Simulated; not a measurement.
# How long does CCSD(T) take for C3H7FGeO2?

C3H7FGeO2 (SMILES FCC1C[O][GeH2][O]1) has 14 atoms, and is taken here as neutral and with spin multiplicity 1. A run at the CCSD(T)/def2-SVP level (151 basis functions) finished in 49 s, on 4 threads of an Arm Neoverse V1.

Neighbour distances include: Ge–O 1.80 Å, C–F 1.39 Å, C–O 1.42 Å, C–C 1.52 to 1.56 Å. Single points, computed with an electronic-structure code. Each one ran with 4 threads of an Arm Neoverse V1.
- PBE0 (def2-SVPD, 223 functions; also forces): 7.5 s; energy −2444.67227 hartree, HOMO–LUMO gap 7.60 eV, dipole 1.43 D
- MP2 (def2-TZVPP, 332 functions; 15 frozen orbitals): 10 s; energy −2443.85524 hartree, correlation energy −1.47272 hartree
- CCSD(T) (def2-SVP, 151 functions; 15 frozen orbitals): 49 s; energy −2442.93795 hartree, correlation energy −1.26341 hartree

No ratio to PBE0/def2-SVPD is drawn for MP2/def2-TZVPP or CCSD(T)/def2-SVP, since the runs differ in settings.

Another geometry was used too. Neighbour distances include: Ge–O 1.77 to 1.78 Å, C–F 1.37 Å, C–O 1.41 Å, C–C 1.53 to 1.54 Å. Single point, run with an electronic-structure code. Settings: def2-SVP (151 functions); no search from other starts. r²SCAN-D4 took 2.3 s on 4 threads of an Arm Neoverse V1. Result: energy −2445.10200 hartree.

The CCSD(T)/def2-SVP run was launched with `dft run input.yaml --threads 4 --pin off --max-ram 7830MiB --events-out events.jsonl --progress --plain --runs-dir runs`.

Each time is the wall time of a single run on a host shared with other jobs, which makes it rough. The times of the program are those of a development build of December 2026. Unless noted, its times include a search for a lower state from other starts. The results hold for the settings shown, and need not be converged.
